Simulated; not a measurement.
# How long does CCSD(T) take for C6H8O2?

C6H8O2 (SMILES COC1C(=O)C2CC21) has 16 atoms, and is taken here as neutral and with spin multiplicity 1. A run at the CCSD(T)/def2-SVP level (152 basis functions) finished in 1.7 min, on 2 threads of an Arm Neoverse V1.

Neighbour distances: C–O 1.20 to 1.41 Å, C–C 1.48 to 1.57 Å, C–H 1.09 to 1.11 Å. Single points, run with an electronic-structure code. Each one ran with 2 threads of an Arm Neoverse V1.

| Method | Basis | Energy (hartree) | Correlation energy (hartree) | Wall time | Notes |
| --- | --- | --- | --- | --- | --- |
| MP2 | def2-TZVPP (360 functions) | −383.09565 | −1.44336 | 23 s | 8 frozen orbitals |
| CCSD(T) | def2-SVP (152 functions) | −382.48429 | −1.26831 | 1.7 min | 8 frozen orbitals |

No ratio is drawn from the two times, since the runs differ in settings.

Another geometry was used too. Neighbour distances: C–O 1.20 to 1.41 Å, C–C 1.48 to 1.55 Å, C–H 1.07 to 1.10 Å. Single point, run with an electronic-structure code. Settings: def2-SVP (152 functions); no search from other starts. r²SCAN-D4 took 4.5 s on 2 threads of an Arm Neoverse V1. Result: energy −383.31808 hartree, HOMO–LUMO gap 4.00 eV.

The CCSD(T)/def2-SVP run was launched with `dft run input.yaml --threads 2 --pin off --max-ram 5220MiB --events-out events.jsonl --progress --plain --runs-dir runs`.

Times are wall-clock times, each measured once on a host shared with other jobs, which makes it rough. The program was a development build of December 2026, and later builds may differ in speed. Unless noted, its times include a search for a lower state from other starts. Results belong to these settings; their convergence is not shown here.
